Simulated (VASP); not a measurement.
# NbVH4 at 3 levels of theory: results, times and hardware

The system is a crystal of composition NbVH4. A relaxation of cell and atoms at the r²SCAN level (6 atoms, 7×7×5 k mesh) needed 18 min in VASP, with 1 MPI rank on an AMD EPYC (Zen 3).

Starting cell: 6 atoms, space group P4/mmm, edges of 3.118, 3.118 and 4.410 Å, angles of 90°, 7.15 Å³ per atom. Relaxations of cell and atoms, computed with VASP 6.6.1. Further output: populations. Settings: spin-polarised.

| Method | Basis | k mesh | Relaxed volume (Å³/atom) | Gap (eV) | Net moment (μB) | Wall time | Hardware |
| --- | --- | --- | --- | --- | --- | --- | --- |
| LDA | PAW (H, Nb_sv, V_sv), 500 eV | 6×6×4 | 6.74 | none | 0.00 | 4.9 min | 1 MPI rank, AMD EPYC (Zen 3) |
| PBEsol | PAW (H, Nb_sv, V_sv), 500 eV | 8×8×6 | 6.85 | none | 0.41 | 1.8 min | 1 MPI rank, Intel Xeon 6975P-C (Granite Rapids) |
| r²SCAN | PAW (H, Nb_sv, V_sv), 550 eV | 7×7×5 | 6.99 | none | 0.00 | 18 min | 1 MPI rank, AMD EPYC (Zen 3) |

No ratio to LDA is drawn for r²SCAN, since the runs differ in settings. The time of r²SCAN includes a first relaxation with PBE, which took 3.3 min.

Each step of the r²SCAN run was launched with `mpirun -np 1 vasp_std > vasp.out`.

Times are wall-clock times, each measured once on a shared host, where other jobs can slow it. The results hold for the settings shown, and need not be converged.
